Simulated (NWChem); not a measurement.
# C4H7NO: results and run times by method

C4H7NO has 13 atoms, and is taken here as neutral and with spin multiplicity 1. A run at the ωB97X-D3/6-31+G* level finished in 2.2 min in NWChem, on 1 thread of an Intel Xeon Platinum 8488C (Sapphire Rapids).

Neighbour distances include: C–O 1.41 Å, C–N 1.23 Å, C–C 1.27 to 1.31 Å, O–H 0.96 Å. No bond of normal length joins C3H3N and CH4O, which come within 3.01 Å. Single point, run with NWChem 7.3.0. Settings: 6-31+G*. ωB97X-D3 took 2.2 min on 1 thread of an Intel Xeon Platinum 8488C (Sapphire Rapids). Result: energy −286.40136 hartree.

Another geometry was used too. Neighbour distances include: C–O 1.41 Å, C–N 1.23 Å, C–C 1.27 to 1.31 Å, O–H 0.96 Å. No bond of normal length joins C3H3N and CH4O, which come within 2.64 Å. Single point, computed with NWChem 7.3.0. Settings: def2-SVP. B97-D took 21 s on 1 thread of an AMD EPYC 9R45 (Zen 5). Result: energy −286.09493 hartree.

The ωB97X-D3/6-31+G* run was launched with `nwchem calc.nw > calc.out`.

Each time is the wall time of a single run on a shared host, where other jobs can slow it. Results belong to these settings; their convergence is not shown here.
